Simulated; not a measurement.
# Timings for Bi3O: PBE and r²SCAN

The system is a crystal of composition Bi3O. A run at the r²SCAN level (4 atoms, 8×8×8 k mesh) needed 37 s, on 1 thread of an Arm Neoverse V1. Every run below took under five minutes.

Cell: 4 atoms, space group P4/mmm, edges of 4.913, 4.913 and 4.603 Å, angles of 90°, 27.78 Å³ per atom. Single points with forces and stress, run with an electronic-structure code. Settings: an 8×8×8 k mesh; no spin polarisation. Each one ran with 1 thread of an Arm Neoverse V1.

| Method | Basis | Gap (eV) | Pressure (GPa) | Wall time | Notes |
| --- | --- | --- | --- | --- | --- |
| PBE | PAW, 420 eV | none | 0.0 | 83 s | also bands on a path, DOS, Bader charges, populations and fields on a grid |
| r²SCAN | PAW, 500 eV | none | −1.6 | 37 s |  |

No cost ratio is given, since the runs differ in settings.

The r²SCAN run was launched with `dft run input.yaml --threads 1 --pin off --max-ram 2560MiB --backend cpu --events-out ev --progress --plain --runs-dir out`.

Each time is the wall time of a single run on a shared host, where other jobs can slow it. The times of the program are those of a development build of December 2026. The results hold for the settings shown, and need not be converged.
